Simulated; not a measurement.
# What r²SCAN and CCSD(T) cost for C5H6BrClO

C5H6BrClO (SMILES ClC1=COCC(Br)C1) has 14 atoms, and is taken here as neutral and with spin multiplicity 1. A run at the CCSD(T)/def2-SVP level (164 basis functions) took 66 s, on 4 threads of an Arm Neoverse V2. Every run below took under five minutes.

Neighbour distances include: C–Br 1.98 Å, C–Cl 1.75 Å, C–O 1.36 to 1.42 Å, C–C 1.34 to 1.53 Å. Single points, run with an electronic-structure code. Each run used 4 threads of an Arm Neoverse V2.
- MP2 (def2-TZVPP, 360 functions; 20 frozen orbitals): 13 s; energy −3301.21028 hartree, correlation energy −1.51563 hartree
- CCSD(T) (def2-SVP, 164 functions; 20 frozen orbitals): 66 s; energy −3300.23391 hartree, correlation energy −1.31698 hartree

No cost ratio is given, since the runs differ in settings.

Another geometry was used too. Neighbour distances include: C–Br 1.97 Å, C–Cl 1.73 Å, C–O 1.36 to 1.41 Å, C–C 1.33 to 1.52 Å. Single point, computed with an electronic-structure code. Settings: def2-SVP (164 functions); no search from other starts. r²SCAN-D4 took 2.2 s on 4 threads of an Arm Neoverse V2. Result: energy −3302.85897 hartree.

The CCSD(T)/def2-SVP run was launched with `dft run input.yaml --threads 4 --pin off --max-ram 7830MiB --events-out events.jsonl --progress --plain --runs-dir runs`.

Times are wall-clock times, each measured once on a host shared with other jobs, which makes it rough. The times of the program are those of a development build of December 2026. Unless noted, its times include a search for a lower state from other starts. The results hold for the settings shown, and need not be converged.
